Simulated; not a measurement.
# Timings for In5Al3As8: PBEsol and HSE06

The system is a periodic cell of composition In5Al3As8. A run at the HSE06 level (64 atoms, 1×1×1 shifted k mesh) finished in 66 s, on one NVIDIA H100 GPU and 4 threads of an AMD EPYC 7R13 (Zen 3). Every run below took under five minutes.

Cell: 64 atoms, space group P1, edges of 11.848 Å, angles of 90°, 25.99 Å³ per atom. Single point with forces, populations, fields on a grid and analysis of states, computed with an electronic-structure code. Settings: plane waves to 420 eV with PAW; a 1×1×1 shifted k mesh; no spin polarisation; symmetry off. HSE06 took 66 s on one NVIDIA H100 GPU and 4 threads of an AMD EPYC 7R13 (Zen 3). Result: gap 2.31 eV, largest force 0.038 eV/Å.

Starting cell: 64 atoms, space group P1, edges of 11.861 Å, angles of 90°, 26.07 Å³ per atom. Relaxation of the atoms and part of the cell, run with an electronic-structure code. Further output: populations. Settings: plane waves to 420 eV with PAW; a 1×1×1 shifted k mesh; no spin polarisation; symmetry off. PBEsol took 9.1 s on one NVIDIA H100 GPU and 4 threads of an AMD EPYC 7R13 (Zen 3). Result: relaxed volume 25.99 Å³/atom, gap 1.47 eV.

The HSE06 run was launched with `dft run in.yaml --threads 4 --pin off --max-ram 42750MiB --runs-dir r --events-out ev --progress --plain --backend cuda --devices 0, --max-vram 37GiB`.

Each time is the wall time of a single run on a host shared with other jobs, which makes it rough. Other jobs may have used the GPU too. The times of the program are those of a development build of December 2026. Gaps are read on the k mesh, which can miss the band edges. The results hold for the settings shown, and need not be converged.
